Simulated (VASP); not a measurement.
Sc2C: results and run times by method

The system is a crystal of composition Sc2C. A run at the r²SCAN+U level (3 atoms, 8×8×8 k mesh) finished in 3.5 min in VASP, with 1 MPI rank on an Intel Xeon Platinum 8481C (Sapphire Rapids). Every run below took under five minutes.

Cell: 3 atoms, space group Fm-3m, edges of 3.989 Å, angles of 60°, 14.97 Å³ per atom. Single points, computed with VASP 6.6.1. Settings: an 8×8×8 k mesh; no spin polarisation.

Method    Basis                   Gap (eV)  Pressure (GPa)  Wall time  Hardware                                                 Notes
PBE       PAW (C, Sc_sv), 520 eV  none      0.4             47 s       1 MPI rank, Intel Xeon Platinum 8259CL (Cascade Lake)
r²SCAN+U  PAW (C, Sc_sv), 660 eV  none      4.9             3.5 min    1 MPI rank, Intel Xeon Platinum 8481C (Sapphire Rapids)  U = 2 eV on Sc

No ratio is drawn from the two times, since the runs differ in hardware and settings. The time of r²SCAN+U includes a first step with PBE, which took 44 s.

Each step of the r²SCAN+U run was launched with:
    mpirun -np 1 vasp_std > vasp.out

Times are wall-clock times, each measured once on a host shared with other jobs, which makes it rough. The results hold for the settings shown, and need not be converged.
